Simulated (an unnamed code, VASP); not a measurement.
Tl2SnCl6: PBEsol and r²SCAN

The system is a crystal of composition Tl2SnCl6. A relaxation of cell and atoms at the r²SCAN+rVV10 level (9 atoms, 6×6×6 k mesh) finished in 77 s in the unnamed code, on 4 threads of an Arm Neoverse V2.

Starting cell: 9 atoms, space group P-62m, edges of 8.360, 8.360 and 3.608 Å, angles of 90°, 90° and 120°, 24.27 Å³ per atom. Relaxation of cell and atoms, computed with the unnamed code. Settings: plane waves to 500 eV with PAW; a 6×6×6 k mesh; no spin polarisation. r²SCAN+rVV10 took 77 s on 4 threads of an Arm Neoverse V2. Result: relaxed volume 24.52 Å³/atom, no gap.

The cell is the same as at the start above. Single point with forces, stress and fields on a grid, run with VASP 6.6.1. Settings: plane waves to 500 eV with PAW (Cl, Sn_d, Tl_d); a 6×6×6 k mesh; no spin polarisation; PBEsol with 1 MPI rank on an AMD EPYC (Zen 5). Result: no gap, pressure −0.1 GPa, largest force 0.007 eV/Å.

The r²SCAN+rVV10 run was launched with:
    dft run input.yaml --threads 4 --pin off --max-ram 4608MiB --backend cpu --events-out ev --progress --plain --runs-dir out

Times are wall-clock times, each measured once on a shared host, where other jobs can slow it. The times of the unnamed code are those of a development build of December 2026. Results belong to these settings; their convergence is not shown here.
